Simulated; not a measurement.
# How long does CCSD(T) take for CH3AlCl2Se?

CH3AlCl2Se (SMILES C[Se][Al]([Cl])[Cl]) has 8 atoms, and is taken here as neutral and with spin multiplicity 1. A run at the CCSD(T)/def2-TZVPP level (247 basis functions) took 3.2 min, on 4 threads of an Arm Neoverse V1. Every run below took under five minutes.

Neighbour distances: Al–Se 2.28 Å, C–Se 1.97 Å, Al–Cl 2.08 to 2.09 Å, C–H 1.09 Å. Single points, computed with an electronic-structure code. Each run used 4 threads of an Arm Neoverse V1.

| Method | Basis | Energy (hartree) | Correlation energy (hartree) | HOMO–LUMO gap (eV) | Dipole (D) | Wall time | Notes |
| --- | --- | --- | --- | --- | --- | --- | --- |
| LDA | def2-TZVPP (247 functions) | −3596.71367 | – | 4.21 | – | 1.4 s |  |
| BLYP-D4 | def2-TZVPP (247 functions) | −3604.56226 | – | 4.27 | – | 2.4 s |  |
| B97M-V | def2-TZVPP (247 functions) | −3603.80528 | – | 4.98 | – | 11 s |  |
| r²SCAN-D4 | def2-TZVPP (247 functions) | −3604.42024 | – | 4.99 | 2.14 | 6.0 s | also forces |
| BHLYP-D4 | def2-TZVPP (247 functions) | −3604.51622 | – | 8.07 | – | 4.8 s |  |
| HSE06-D4 | def2-TZVPP (247 functions) | −3603.77559 | – | 5.52 | – | 5.0 s |  |
| PBE0-D4 | def2-TZVPP (247 functions) | −3603.79655 | – | 6.29 | – | 4.6 s |  |
| B2PLYP | def2-TZVPP (247 functions) | −3603.74709 | – | – | – | 6.5 s | 25 frozen orbitals |
| MP2 | def2-QZVPP (446 functions) | −3601.95866 | −1.25231 | – | – | 23 s | 25 frozen orbitals |
| RPA@PBE | def2-TZVPP (247 functions) | −3602.00001 | −1.43835 | – | – | 5.5 s | 25 frozen orbitals |
| CCSD(T) | def2-TZVPP (247 functions) | −3601.60478 | −0.97974 | – | – | 3.2 min | 25 frozen orbitals |

At the same numerical settings on the same kind of machine, B2PLYP/def2-TZVPP took about 4.5 times as long as LDA/def2-TZVPP, RPA@PBE/def2-TZVPP about 3.8 times and CCSD(T)/def2-TZVPP about 130 times. No ratio to LDA/def2-TZVPP is drawn for r²SCAN-D4/def2-TZVPP or MP2/def2-QZVPP, since the runs differ in settings.

The CCSD(T)/def2-TZVPP run was launched with `dft run in.yaml --threads 4 --pin off --events-out ev --progress --plain --max-ram 10444MiB`.

Times are wall-clock times, each measured once on a shared host, where other jobs can slow it. The times of the program are those of a development build of December 2026. Unless noted, its times include a search for a lower state from other starts. Results belong to these settings; their convergence is not shown here.
